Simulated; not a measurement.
# What r²SCAN and CCSD(T) cost for Si2H3OBrCl

Si2H3OBrCl (SMILES Cl[SiH2]O[SiH+]Br) has 8 atoms, and is taken here with a charge of +1 and with spin multiplicity 1. A run at the CCSD(T)/def2-SVP level (115 basis functions) needed 14 s, on 2 threads of an Intel Xeon Platinum 8259CL (Cascade Lake).

Neighbour distances: Si–Br 2.13 Å, Si–Cl 2.04 Å, Si–O 1.58 to 1.75 Å, Si–H 1.47 Å. Single points, run with an electronic-structure code. Hardware for each run: 2 threads of an Intel Xeon Platinum 8259CL (Cascade Lake).

| Method | Basis | Energy (hartree) | Correlation energy (hartree) | HOMO–LUMO gap (eV) | Wall time | Notes |
| --- | --- | --- | --- | --- | --- | --- |
| PBE0 | def2-TZVPD (256 functions) | −3689.54027 | – | 5.41 | 20 s | also forces |
| MP2 | def2-TZVPP (247 functions) | −3687.28171 | −0.90554 | – | 12 s | 25 frozen orbitals |
| CCSD(T) | def2-SVP (115 functions) | −3686.35861 | −0.77166 | – | 14 s | 25 frozen orbitals |

No ratio to PBE0/def2-TZVPD is drawn for MP2/def2-TZVPP or CCSD(T)/def2-SVP, since the runs differ in settings.

Another geometry was used too. Neighbour distances: Si–Br 2.14 Å, Si–Cl 1.97 Å, Si–O 1.54 to 1.77 Å, Si–H 1.43 to 1.45 Å. Single point, computed with an electronic-structure code. Settings: def2-SVP (115 functions); no search from other starts. r²SCAN-D4 took 3.3 s on 2 threads of an Intel Xeon Platinum 8259CL (Cascade Lake). Result: energy −3689.40589 hartree, HOMO–LUMO gap 4.06 eV.

The CCSD(T)/def2-SVP run was launched with `dft run input.yaml --threads 2 --pin off --max-ram 4350MiB --events-out events.jsonl --progress --plain --runs-dir runs`.

Each time is the wall time of a single run on a shared host, where other jobs can slow it. The times of the program are those of a development build of December 2026. Unless noted, its times include a search for a lower state from other starts. Results belong to these settings; their convergence is not shown here.
